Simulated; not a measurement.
# C5H9Br at 2 levels of theory: results, times and hardware

C5H9Br (SMILES C=C(C)C(C)Br) has 15 atoms, and is taken here as neutral and with spin multiplicity 1. A run at the r²SCAN-D4/def2-SVP level (147 basis functions) needed 2.1 s, on 4 threads of an Arm Neoverse V1. Every run below took under ten seconds.

Neighbour distances: C–Br 2.00 Å, C–C 1.33 to 1.52 Å, C–H 1.08 to 1.09 Å. Single points, computed with an electronic-structure code. Each one ran with 4 threads of an Arm Neoverse V1.

| Method | Basis | Energy (hartree) | Wall time | Notes |
| --- | --- | --- | --- | --- |
| r²SCAN-D4 | def2-SVP (147 functions) | −2769.50626 | 2.1 s | no search from other starts |
| HF | STO-3G (52 functions) | −2736.90954 | 0.24 s |  |

No ratio is drawn from the two times, since the runs differ in settings.

The r²SCAN-D4/def2-SVP run was launched with `dft run input.yaml --threads 4 --pin off --max-ram 7830MiB --events-out events.jsonl --progress --plain --runs-dir runs`.

Each time is the wall time of a single run on a shared host, where other jobs can slow it. The times of the program are those of a development build of December 2026. Unless noted, its times include a search for a lower state from other starts. The results hold for the settings shown, and need not be converged.
